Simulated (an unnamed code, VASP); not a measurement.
# The cost of calculations on PbTe2

The system is a crystal of composition PbTe2. A run at the HSE06 level (3 atoms, 4×4×4 k mesh) needed 18 min in VASP, with 1 MPI rank on an Intel Xeon.

Cell: 3 atoms, space group Fm-3m, edges of 5.369 Å, angles of 60°, 36.48 Å³ per atom. Single points, computed with VASP 6.6.1. Settings: no spin polarisation.

| Method | Basis | k mesh | Gap (eV) | Pressure (GPa) | Wall time | Hardware | Notes |
| --- | --- | --- | --- | --- | --- | --- | --- |
| PBE | PAW (Pb_d, Te), 520 eV | 4×4×4 | none | 0.3 | 46 s | 1 MPI rank, AMD EPYC 7R13 (Zen 3) |  |
| r²SCAN | PAW (Pb_d, Te), 550 eV | 4×4×4 | none | 0.0 | 92 s | 1 MPI rank, Intel Xeon Platinum 8481C (Sapphire Rapids) | also fields on a grid |
| HF | PAW (Pb_d, Te), 400 eV | 4×4×4 | none | 0.9 | 26 min | 1 MPI rank, Intel Xeon |  |
| HSE06 | PAW (Pb_d, Te), 400 eV | 4×4×4 | none | −1.0 | 18 min | 1 MPI rank, Intel Xeon |  |
| HSE06 | PAW (Pb_d, Te), 400 eV | 5×5×5 | none | −1.0 | 50 min | 1 MPI rank, AMD EPYC (Zen 5) |  |

No ratio to PBE is drawn for r²SCAN, HSE06 (4×4×4 mesh) or HSE06 (5×5×5 mesh), since the runs differ in hardware and settings. The times of r²SCAN, HF, HSE06 (4×4×4 mesh) and HSE06 (5×5×5 mesh) include a first step with PBE, which took 20 s, 7.9 s, 7.7 s and 12 s.

The cell is the same as above. Single points with forces, stress and fields on a grid, computed with the unnamed code. Settings: no spin polarisation.

| Method | Basis | k mesh | Gap (eV) | Pressure (GPa) | Notes |
| --- | --- | --- | --- | --- | --- |
| PBE | PAW, 420 eV | 4×4×4 | none | 0.4 |  |
| r²SCAN | PAW, 500 eV | 6×6×6 | none | 0.0 | also bands on a path |
| HSE06 | PAW, 420 eV | 4×4×4 | none | −0.8 |  |

Starting cell: 3 atoms, space group Fm-3m, edges of 5.281 Å, angles of 60°, 34.71 Å³ per atom. Relaxation of cell and atoms, run with VASP 6.6.1. Settings: plane waves to 550 eV with PAW (Pb_d, Te); a 6×6×6 k mesh; no spin polarisation. r²SCAN+rVV10 took 10 min with 1 MPI rank on an AMD EPYC (Zen 5). Result: relaxed volume 35.83 Å³/atom, no gap.

The time of r²SCAN+rVV10 includes a first relaxation with PBE, which took 63 s.

Each step of the HSE06 (VASP, 4×4×4 mesh) run was launched with `mpirun -np 1 vasp_std > vasp.out`.

Times are wall-clock times, each measured once on a host shared with other jobs, which makes it rough. The results hold for the settings shown, and need not be converged.
